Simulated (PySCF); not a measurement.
# C4H3ClSe: results and run times by method

C4H3ClSe (SMILES Clc1cc[se]c1) has 9 atoms, and is taken here as neutral and with spin multiplicity 1. A TDDFT calculation at the PBE0/def2-SVPD level (172 basis functions) finished in 15 s in PySCF, on 1 thread of an Arm Neoverse V2. Every run below took under a minute.

Neighbour distances: C–Se 1.85 Å, C–Cl 1.72 Å, C–C 1.36 to 1.42 Å, C–H 1.07 to 1.08 Å. TDDFT calculation with polarisability, run with PySCF 2.14.0 (with in-house routines). Settings: def2-SVPD (172 functions); density fitting. PBE0 (6 singlets and 2 triplets) took 15 s on 1 thread of an Arm Neoverse V2. Result: lowest singlet excitation 5.14 eV, HOMO–LUMO gap 5.94 eV.

Neighbour distances: C–Se 1.85 Å, C–Cl 1.72 Å, C–C 1.36 to 1.42 Å, C–H 1.07 to 1.08 Å. Single point, run with PySCF 2.14.0 (with in-house routines). Settings: def2-TZVP (227 functions); density fitting; continuum solvent, acetonitrile. r²SCAN took 20 s on 1 thread of an Arm Neoverse V1. Result: energy −3015.90767 hartree, HOMO–LUMO gap 4.45 eV, dipole 1.93 D.

Each time is the wall time of a single run on a host shared with other jobs, which makes it rough. The results hold for the settings shown, and need not be converged.
